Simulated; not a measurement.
# How long does PBE0 take for Ga5Al?

Ga5Al has 6 atoms, and is taken here with a charge of −1 and with spin multiplicity 2. A run at the PBE0-D4/def2-SVP level (178 basis functions) needed 19 s, on 4 threads of an Arm Neoverse V2, building on an earlier run. Every run below took under a minute.

Neighbour distances: Ga–Ga 2.51 to 2.82 Å, Ga–Al 2.53 to 2.78 Å. Single points, run with an electronic-structure code. Settings: def2-SVP (178 functions); unrestricted; no search from other starts; started from an earlier run. Each run used 4 threads of an Arm Neoverse V2.
- PBE-D4: 6.5 s; energy −9863.99459 hartree
- PBE0-D4: 19 s; energy −9864.18041 hartree

No ratio is drawn from the two times, because of a start from an earlier run.

The PBE0-D4 run was launched with `dft run in.yaml --threads 4 --pin off --events-out ev --progress --plain --max-ram 4787MiB`.

Times are wall-clock times, each measured once on a shared host, where other jobs can slow it. The program was a development build of December 2026, and later builds may differ in speed. The results hold for the settings shown, and need not be converged.
